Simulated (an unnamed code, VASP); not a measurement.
# How long does HSE06 take for AlB3As4?

The system is a crystal of composition AlB3As4. A run at the HSE06 level (8 atoms, 4×2×4 k mesh) took 87 s in the unnamed code, on 4 threads of an Arm Neoverse V2.

Cell: 8 atoms, space group Pmm2, edges of 3.516, 7.128 and 5.052 Å, angles of 90°, 15.82 Å³ per atom. Single points with forces, stress and bands on a path, computed with the unnamed code. Settings: no spin polarisation. Each one ran with 4 threads of an Arm Neoverse V2.

| Method | Basis | k mesh | Gap (eV) | Pressure (GPa) | Largest force (eV/Å) | Wall time |
| --- | --- | --- | --- | --- | --- | --- |
| PBE | PAW, 420 eV | 8×4×6 | 0.51 | 1.9 | 0.205 | 14 s |
| r²SCAN | PAW, 500 eV | 8×4×6 | 0.76 | 0.0 | 0.007 | 20 s |
| HSE06 | PAW, 420 eV | 4×2×4 | 1.20 | −0.6 | 0.147 | 87 s |
| PBE0 | PAW, 420 eV | 4×2×4 | 1.88 | −0.7 | 0.139 | 88 s |

No ratio to PBE is drawn for r²SCAN, HSE06 or PBE0, since the runs differ in settings.

The cell is the same as above. Single points with forces and stress, run with VASP 6.6.1. Settings: no spin polarisation.

| Method | Basis | k mesh | Gap (eV) | Pressure (GPa) | Largest force (eV/Å) | Hardware | Notes |
| --- | --- | --- | --- | --- | --- | --- | --- |
| PBE | PAW (Al, As_d, B), 560 eV | 8×4×6 | 0.51 | 1.8 | 0.196 | 1 MPI rank, AMD EPYC 7R43 (Zen 3) |  |
| r²SCAN | PAW (Al, As, B), 550 eV | 6×4×4 | 0.77 | 0.1 | 0.020 | 1 MPI rank, Intel Xeon |  |
| HSE06 | PAW (Al, As, B), 420 eV | 4×2×4 | 1.21 | −0.8 | 0.117 | 1 MPI rank, AMD EPYC (Zen 5) | also fields on a grid |

Starting cell: 8 atoms, space group Pmm2, edges of 3.535, 7.170 and 5.080 Å, angles of 90°, 16.09 Å³ per atom. Relaxation of cell and atoms, computed with the unnamed code. Settings: plane waves to 500 eV with PAW; a 6×4×4 k mesh; no spin polarisation. r²SCAN took 38 s on 4 threads of an Arm Neoverse V2. Result: relaxed volume 15.82 Å³/atom, gap 0.78 eV.

The HSE06 (unnamed code) run was launched with `dft run input.yaml --threads 4 --pin off --max-ram 6451MiB --backend cpu --events-out ev --progress --plain --runs-dir out`.

Each time is the wall time of a single run on a shared host, where other jobs can slow it. The unnamed code was a development build of December 2026, and later builds may differ in speed. Gaps are read on the k mesh, which can miss the band edges. Results belong to these settings; their convergence is not shown here.
